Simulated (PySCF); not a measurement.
# C6H5ClFNS at 3 levels of theory: results, times and hardware

C6H5ClFNS (SMILES CSc1ccnc(Cl)c1F) has 15 atoms, and is taken here as neutral and with spin multiplicity 1. An NMR calculation at the PBE0/pcSseg-1 level (209 basis functions) took 34 s in PySCF, on 1 thread of an Arm Neoverse V1. Every run below took under a minute.

Neighbour distances include: C–Cl 1.73 Å, C–S 1.75 to 1.80 Å, C–F 1.32 Å, C–N 1.31 to 1.33 Å. NMR calculations, computed with PySCF 2.14.0 (with in-house routines). Settings: pcSseg-1 (209 functions); density fitting. Each one ran with 1 thread of an Arm Neoverse V1.
- PBE0 (continuum solvent, tetrahydrofuran): 34 s; mean C shielding 61.0 ppm, mean H shielding 26.68 ppm, HOMO–LUMO gap 5.71 eV
- WP04 (continuum solvent, chloroform): 36 s; mean C shielding 46.5 ppm, mean H shielding 27.12 ppm, HOMO–LUMO gap 4.77 eV
- ωB97X-D (continuum solvent, chloroform): 47 s; mean C shielding 59.9 ppm, mean H shielding 26.82 ppm, HOMO–LUMO gap 9.16 eV

No ratio to PBE0 is drawn for WP04 or ωB97X-D, since the runs differ in settings.

Each time is the wall time of a single run on a host shared with other jobs, which makes it rough. Results belong to these settings; their convergence is not shown here.
